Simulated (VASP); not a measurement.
# Timings for ZnGe4: PBE and r²SCAN

The system is a crystal of composition ZnGe4. A run at the r²SCAN level (5 atoms, 12×12×4 k mesh) took 14 min in VASP, with 1 MPI rank on an Intel Xeon.

Cell: 5 atoms, space group P-3m1, edges of 3.530, 3.530 and 9.004 Å, angles of 90°, 90° and 120°, 19.43 Å³ per atom. Single points with forces and stress, run with VASP 6.6.1. Settings: a 12×12×4 k mesh; no spin polarisation.
- PBE (plane waves to 500 eV with PAW (Ge_d, Zn)): 3.5 min with 1 MPI rank on an AMD EPYC (Zen 5); no gap, pressure 0.0 GPa, largest force 0.001 eV/Å
- r²SCAN (plane waves to 550 eV with PAW (Ge_d, Zn); also fields on a grid): 14 min with 1 MPI rank on an Intel Xeon; no gap, pressure −2.3 GPa, largest force 0.085 eV/Å

No ratio is drawn from the two times, since the runs differ in hardware and settings. The time of r²SCAN includes a first step with PBE, which took 3.3 min.

Each step of the r²SCAN run was launched with `mpirun -np 1 vasp_std > vasp.out`.

Each time is the wall time of a single run on a host shared with other jobs, which makes it rough. Results belong to these settings; their convergence is not shown here.
